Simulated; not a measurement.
# How long does CCSD(T) take for C4H7NO?

C4H7NO (SMILES CC(O)CC#N) has 13 atoms, and is taken here as neutral and with spin multiplicity 1. A run at the CCSD(T)/def2-SVP level (119 basis functions) took 48 s, on 2 threads of an AMD EPYC (Zen 3). Every run below took under a minute.

Neighbour distances include: C–O 1.41 Å, C–N 1.16 Å, C–C 1.46 to 1.55 Å, O–H 0.97 Å. Single points, run with an electronic-structure code. Each run used 2 threads of an AMD EPYC (Zen 3).

| Method | Basis | Energy (hartree) | Correlation energy (hartree) | Wall time | Notes |
| --- | --- | --- | --- | --- | --- |
| MP2 | def2-TZVPP (284 functions) | −286.06105 | −1.09764 | 25 s | 6 frozen orbitals |
| CCSD(T) | def2-SVP (119 functions) | −285.60326 | −0.96990 | 48 s | 6 frozen orbitals |

No cost ratio is given, since the runs differ in settings.

Another geometry was used too. Neighbour distances include: C–O 1.40 Å, C–N 1.14 Å, C–C 1.44 to 1.55 Å, O–H 0.97 Å. Single point, run with an electronic-structure code. Settings: def2-SVP (119 functions); no search from other starts. r²SCAN-D4 took 6.9 s on 2 threads of an AMD EPYC (Zen 3). Result: energy −286.21054 hartree, HOMO–LUMO gap 7.05 eV.

The CCSD(T)/def2-SVP run was launched with `dft run input.yaml --threads 2 --pin off --max-ram 5220MiB --events-out events.jsonl --progress --plain --runs-dir runs`.

Each time is the wall time of a single run on a host shared with other jobs, which makes it rough. The times of the program are those of a development build of December 2026. Unless noted, its times include a search for a lower state from other starts. Results belong to these settings; their convergence is not shown here.
